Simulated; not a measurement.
# What HF and r²SCAN cost for C2H2OSn

C2H2OSn (SMILES O=[C]1[CH2][Sn]1) has 6 atoms, and is taken here as neutral and with spin multiplicity 1. A run at the r²SCAN-D4/def2-SVP level (78 basis functions) took 1.2 s, on 2 threads of an Intel Xeon at 2.7 GHz.

Neighbour distances: Sn–C 2.25 to 2.30 Å, C–O 1.20 Å, C–C 1.44 Å, C–H 1.08 to 1.09 Å. Single points, computed with an electronic-structure code. Each run used 2 threads of an Intel Xeon at 2.7 GHz.
- r²SCAN-D4 (def2-SVP, 78 functions; no search from other starts; core potential): 1.2 s; energy −366.74123 hartree
- HF (STO-3G, 44 functions): 0.61 s; energy −6112.97306 hartree

No cost ratio is given, since the runs differ in settings.

The r²SCAN-D4/def2-SVP run was launched with `dft run input.yaml --threads 2 --pin off --max-ram 4350MiB --events-out events.jsonl --progress --plain --runs-dir runs`.

Times are wall-clock times, each measured once on a host shared with other jobs, which makes it rough. The program was a development build of December 2026, and later builds may differ in speed. Unless noted, its times include a search for a lower state from other starts. Results belong to these settings; their convergence is not shown here.
